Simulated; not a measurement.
# What PBE and CCSD(T) cost for SiO2

SiO2 has 3 atoms, and is taken here as neutral and with spin multiplicity 5, which need not be its ground state. A run at the CCSD(T)/def2-QZVPP level (184 basis functions) finished in 4.1 min, on 4 threads of an Arm Neoverse V2. Every run below took under ten minutes.

Neighbour distances: Si–O 1.58 Å. Single points, computed with an electronic-structure code. Settings: unrestricted.

| Method | Basis | Energy (hartree) | Correlation energy (hartree) | Wall time | Hardware | Notes |
| --- | --- | --- | --- | --- | --- | --- |
| BLYP | def2-QZVPP (184 functions) | −439.78594 | – | 27 s | 1 thread, Arm Neoverse V2 |  |
| PBE | def2-QZVPP (184 functions) | −439.49214 | – | 26 s | 1 thread, Arm Neoverse V2 |  |
| B97M-V | def2-QZVPP (184 functions) | −439.65973 | – | 8.3 min | 1 thread, Arm Neoverse V2 |  |
| r²SCAN | def2-QZVPP (184 functions) | −439.69644 | – | 4.0 min | 1 thread, Arm Neoverse V2 |  |
| HF | def2-QZVPP (184 functions) | −438.60325 | – | 35 s | 1 thread, Arm Neoverse V2 |  |
| B3LYP | def2-QZVPP (184 functions) | −439.79974 | – | 59 s | 1 thread, Arm Neoverse V2 |  |
| PBE0 | def2-QZVPP (184 functions) | −439.50379 | – | 57 s | 1 thread, Arm Neoverse V2 |  |
| ωB97M-V | def2-QZVPP (184 functions) | −439.71437 | – | 4.5 min | 1 thread, Arm Neoverse V2 |  |
| B2PLYP | def2-QZVPP (184 functions) | −439.57562 | – | 79 s | 1 thread, Arm Neoverse V2 | 7 frozen orbitals |
| RPA@PBE | cc-pVDZ (46 functions) | −439.03541 | −0.70038 | 2.8 s | 1 thread, AMD EPYC 9R45 (Zen 5) | 7 frozen orbitals |
| CCSD(T) | def2-TZVPP (104 functions) | −439.05614 | −0.47027 | 33 s | 1 × NVIDIA H100 + 2 threads, AMD EPYC 7R13 (Zen 3) | 7 frozen orbitals |
| CCSD(T) | def2-QZVPP (184 functions) | −439.11245 | −0.50919 | 4.1 min | 4 threads, Arm Neoverse V2 | 7 frozen orbitals |

No ratio to PBE/def2-QZVPP is drawn for the higher levels, because of different hardware or settings or searches for a lower state. A busy host probably lengthened the run of CCSD(T)/def2-TZVPP.

Another geometry was used too. Neighbour distances: Si–O 1.69 to 1.71 Å. Single points, run with an electronic-structure code. Settings: def2-TZVP (99 functions); unrestricted; no search from other starts; started from an earlier run. Hardware for each run: 4 threads of an AMD EPYC 7B13 (Zen 3).

| Method | Energy (hartree) | Correlation energy (hartree) | Wall time | Notes |
| --- | --- | --- | --- | --- |
| PBE-D4 | −439.49875 | – | 0.65 s |  |
| MP2 | −439.02723 | −0.42911 | 1.4 s | 7 frozen orbitals |

No ratio is drawn from the two times, because of a start from an earlier run.

The CCSD(T)/def2-QZVPP run was launched with `dft run in.yaml --threads 4 --pin off --events-out ev --progress --plain --max-ram 9574MiB`.

Each time is the wall time of a single run on a host shared with other jobs, which makes it rough. Other jobs may have used the GPU too. The program was a development build of December 2026, and later builds may differ in speed. Unless noted, its times include a search for a lower state from other starts. Results belong to these settings; their convergence is not shown here.
